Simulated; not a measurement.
# Timings for C8H12N2: LDA, CCSD(T) and more

C8H12N2 (SMILES CCCCCC(C#N)C#N) has 22 atoms, and is taken here as neutral and with spin multiplicity 1. A run at the CCSD(T)/def2-TZVPP level (478 basis functions) finished in 39 s, on one NVIDIA H100 GPU and 4 threads of an AMD EPYC 7R13 (Zen 3). Every run below took under a minute.

Neighbour distances: C–N 1.15 Å, C–C 1.46 to 1.54 Å, C–H 1.09 to 1.10 Å. Single points, computed with an electronic-structure code. Hardware for each run: one NVIDIA H100 GPU and 4 threads of an AMD EPYC 7R13 (Zen 3).

| Method | Basis | Energy (hartree) | Correlation energy (hartree) | HOMO–LUMO gap (eV) | Dipole (D) | Wall time | Notes |
| --- | --- | --- | --- | --- | --- | --- | --- |
| LDA | def2-TZVPP (478 functions) | −417.88896 | – | 6.32 | – | 2.1 s |  |
| revPBE-D4 | def2-TZVPP (478 functions) | −421.63752 | – | 6.62 | – | 2.3 s |  |
| B97M-V | def2-TZVPP (478 functions) | −421.70027 | – | 7.29 | – | 3.2 s |  |
| r²SCAN-D4 | def2-TZVPP (478 functions) | −421.45321 | – | 7.06 | 4.39 | 3.0 s | also forces |
| HSE06-D4 | def2-TZVPP (478 functions) | −421.18079 | – | 8.21 | – | 4.5 s |  |
| LC-ωPBE | def2-TZVPP (478 functions) | −421.41682 | – | 14.12 | – | 3.2 s |  |
| PBE0-D4 | def2-TZVPP (478 functions) | −421.20635 | – | 8.99 | – | 2.4 s |  |
| PBE-QIDH | def2-TZVPP (478 functions) | −421.13359 | – | – | – | 4.1 s | 10 frozen orbitals |
| MP2 | def2-QZVPP (930 functions) | −420.80216 | −1.81397 | – | – | 7.5 s | 10 frozen orbitals |
| RPA@PBE | def2-TZVPP (478 functions) | −421.62212 | −2.74405 | – | – | 4.5 s | 10 frozen orbitals |
| CCSD(T) | def2-TZVPP (478 functions) | −420.81544 | −1.84506 | – | – | 39 s | 10 frozen orbitals |

No ratio to LDA/def2-TZVPP is drawn for the higher levels, because of different settings or a GPU on a shared host.

The CCSD(T)/def2-TZVPP run was launched with `dft run in.yaml --threads 4 --pin off --events-out ev --progress --plain --max-ram 46080MiB --backend cuda --devices 0, --max-vram 37GiB`.

Each time is the wall time of a single run on a shared host, where other jobs can slow it. Other jobs may have used the GPU too. The program was a development build of December 2026, and later builds may differ in speed. Unless noted, its times include a search for a lower state from other starts. The results hold for the settings shown, and need not be converged.
